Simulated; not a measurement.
# What PBE and RPA@PBE cost for Ga2As3

Ga2As3 has 5 atoms, and is taken here as neutral and with spin multiplicity 2. A run at the RPA@PBE/def2-TZVP level (240 basis functions) finished in 24 s, on 4 threads of an Intel Xeon at 2.5 GHz, building on an earlier run. Every run below took under five minutes.

Neighbour distances: As–As 2.41 to 2.52 Å, Ga–As 2.47 to 3.00 Å, Ga–Ga 2.48 Å. Single points, run with an electronic-structure code. Settings: unrestricted. Hardware for each run: 4 threads of an Intel Xeon at 2.5 GHz.

| Method | Basis | Energy (hartree) | Correlation energy (hartree) | Wall time | Notes |
| --- | --- | --- | --- | --- | --- |
| PBE-D4 | def2-TZVP (240 functions) | −10555.90410 | – | 14 s | no search from other starts; started from an earlier run |
| r²SCAN-D4 | def2-TZVP (240 functions) | −10557.41780 | – | 32 s | no search from other starts; started from an earlier run |
| HF | def2-TZVP (240 functions) | −10549.17584 | – | 47 s | no search from other starts; started from an earlier run |
| B3LYP-D4 | 6-31G (135 functions) | −10555.88230 | – | 14 s | no search from other starts |
| LC-ωPBE | def2-TZVP (240 functions) | −10555.98243 | – | 29 s | no search from other starts; started from an earlier run |
| PBE0-D3(BJ)-ATM | aug-cc-pVDZ (180 functions) | −10556.00587 | – | 39 s |  |
| MP2 | def2-TZVP (240 functions) | −10550.40626 | −1.23041 | 60 s | 45 frozen orbitals; no search from other starts; started from an earlier run |
| RPA@PBE | def2-TZVP (240 functions) | −10550.82875 | −1.76640 | 24 s | 45 frozen orbitals; no search from other starts; started from an earlier run |

No ratio to PBE-D4/def2-TZVP is drawn for the higher levels, because of different settings or a start from an earlier run.

The RPA@PBE/def2-TZVP run was launched with `dft run in.yaml --threads 4 --pin off --events-out ev --progress --plain --max-ram 4787MiB`.

Times are wall-clock times, each measured once on a host shared with other jobs, which makes it rough. The times of the program are those of a development build of December 2026. Unless noted, its times include a search for a lower state from other starts. Results belong to these settings; their convergence is not shown here.
